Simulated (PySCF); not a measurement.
# The cost of calculations on C6H7B

C6H7B (SMILES B1C=CC=CC=C1) has 14 atoms, and is taken here as neutral and with spin multiplicity 1. A TDDFT calculation at the PBE0/def2-SVPD level (196 basis functions) took 21 s in PySCF, on 1 thread of an Arm Neoverse V1.

Neighbour distances: C–C 1.36 to 1.41 Å, B–C 1.53 Å, C–H 1.09 Å, B–H 1.18 Å. TDDFT calculations with polarisability, run with PySCF 2.14.0 (with in-house routines). Settings: density fitting.
- B97-2 (STO-3G, 42 functions; 3 singlets and 2 triplets): 2.6 s on 1 thread of an Arm Neoverse V2; lowest singlet excitation 5.55 eV, HOMO–LUMO gap 5.74 eV
- PBE0 (def2-SVPD, 196 functions; 6 singlets and 2 triplets): 21 s on 1 thread of an Arm Neoverse V1; lowest singlet excitation 4.65 eV, HOMO–LUMO gap 5.16 eV
- WP04 (def2-SVPD, 196 functions; 6 singlets and 2 triplets): 23 s on 1 thread of an Arm Neoverse V1; lowest singlet excitation 4.51 eV, HOMO–LUMO gap 4.25 eV

No ratio to B97-2/STO-3G is drawn for PBE0/def2-SVPD or WP04/def2-SVPD, since the runs differ in hardware and settings.

Times are wall-clock times, each measured once on a host shared with other jobs, which makes it rough. The results hold for the settings shown, and need not be converged.
